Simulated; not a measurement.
# Cd2O2 at 8 levels of theory: results, times and hardware

Cd2O2 has 4 atoms, and is taken here with a charge of −1 and with spin multiplicity 2. A run at the CCSD(T)/def2-SVPD level (114 basis functions) took 3.3 min, on 4 threads of an Intel Xeon at 2.5 GHz, building on an earlier run. Every run below took under five minutes.

Neighbour distances: Cd–O 1.93 to 2.16 Å. Single points, run with an electronic-structure code. Settings: unrestricted; no search from other starts; core potential; started from an earlier run. Each one ran with 4 threads of an Intel Xeon at 2.5 GHz.

| Method | Basis | Energy (hartree) | Correlation energy (hartree) | Wall time | Notes |
| --- | --- | --- | --- | --- | --- |
| PBE-D4 | def2-TZVPD (160 functions) | −485.91300 | – | 8.5 s |  |
| r²SCAN-D4 | def2-TZVPD (160 functions) | −486.08396 | – | 19 s |  |
| B3LYP-D4 | def2-TZVPD (160 functions) | −486.15651 | – | 16 s |  |
| HSE06-D4 | def2-TZVPD (160 functions) | −485.84351 | – | 16 s |  |
| PBE0-D4 | def2-TZVPD (160 functions) | −485.85069 | – | 13 s |  |
| MP2 | def2-TZVPD (160 functions) | −484.96196 | −1.48759 | 52 s | 2 frozen orbitals |
| RPA@PBE | def2-TZVPD (160 functions) | −485.45198 | −2.13034 | 11 s | 2 frozen orbitals |
| CCSD(T) | def2-SVPD (114 functions) | −484.38981 | −1.16367 | 3.3 min | 2 frozen orbitals |

No ratio to PBE-D4/def2-TZVPD is drawn for the higher levels, because of different settings or a start from an earlier run.

The CCSD(T)/def2-SVPD run was launched with `dft run in.yaml --threads 4 --pin off --events-out ev --progress --plain --max-ram 3916MiB`.

Times are wall-clock times, each measured once on a host shared with other jobs, which makes it rough. The times of the program are those of a development build of December 2026. The results hold for the settings shown, and need not be converged.
